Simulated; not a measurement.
# The cost of calculations on Ga7P7H20

Ga7P7H20 has 34 atoms, and is taken here as neutral and with spin multiplicity 3, which need not be its ground state. A run at the PBE0-D4/def2-TZVP level (715 basis functions) took 32 s, on one NVIDIA H100 GPU and 2 threads of an AMD EPYC 7R13 (Zen 3). Every run below took under a minute.

Neighbour distances: Ga–P 2.36 to 2.47 Å, Ga–H 1.57 to 1.58 Å, P–H 1.43 Å. Single points, computed with an electronic-structure code. Settings: def2-TZVP (715 functions); unrestricted; no search from other starts; density fitting. Each one ran with one NVIDIA H100 GPU and 2 threads of an AMD EPYC 7R13 (Zen 3).
- PBE-D4 (started from an earlier run): 27 s; energy −15872.58437 hartree
- PBE0-D4: 32 s; energy −15873.06697 hartree

No cost ratio is given, since the runs differ in settings.

The PBE0-D4 run was launched with `dft run in.yaml --threads 2 --pin off --events-out ev --progress --plain --max-ram 32768MiB --backend cuda --devices 0, --max-vram 18GiB`.

Each time is the wall time of a single run on a host shared with other jobs, which makes it rough. Other jobs may have used the GPU too. The times of the program are those of a development build of December 2026. Results belong to these settings; their convergence is not shown here.
